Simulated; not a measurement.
# Timings for CuSiH2SF: HF and r²SCAN

CuSiH2SF has 6 atoms, and is taken here with a charge of +1 and with spin multiplicity 2. A run at the r²SCAN-D4/def2-SVP level (91 basis functions) took 7.2 s, on 2 threads of an Arm Neoverse V1. Every run below took under ten seconds.

Neighbour distances include: Cu–Si 2.33 Å, Cu–F 1.70 Å, Si–S 2.12 Å, S–H 1.34 Å. Single points, computed with an electronic-structure code. Settings: unrestricted. Each one ran with 2 threads of an Arm Neoverse V1.

| Method | Basis | Energy (hartree) | Wall time | Notes |
| --- | --- | --- | --- | --- |
| r²SCAN-D4 | def2-SVP (91 functions) | −2428.31388 | 7.2 s | no search from other starts |
| HF | STO-3G (43 functions) | −2398.29269 | 7.2 s |  |

No ratio is drawn from the two times, since the runs differ in settings. ⟨S²⟩ of the unrestricted determinant reaches 1.78, against 0.75 for a pure spin state.

The r²SCAN-D4/def2-SVP run was launched with `dft run input.yaml --threads 2 --pin off --max-ram 4350MiB --events-out events.jsonl --progress --plain --runs-dir runs`.

Each time is the wall time of a single run on a shared host, where other jobs can slow it. The times of the program are those of a development build of December 2026. Unless noted, its times include a search for a lower state from other starts. The results hold for the settings shown, and need not be converged.
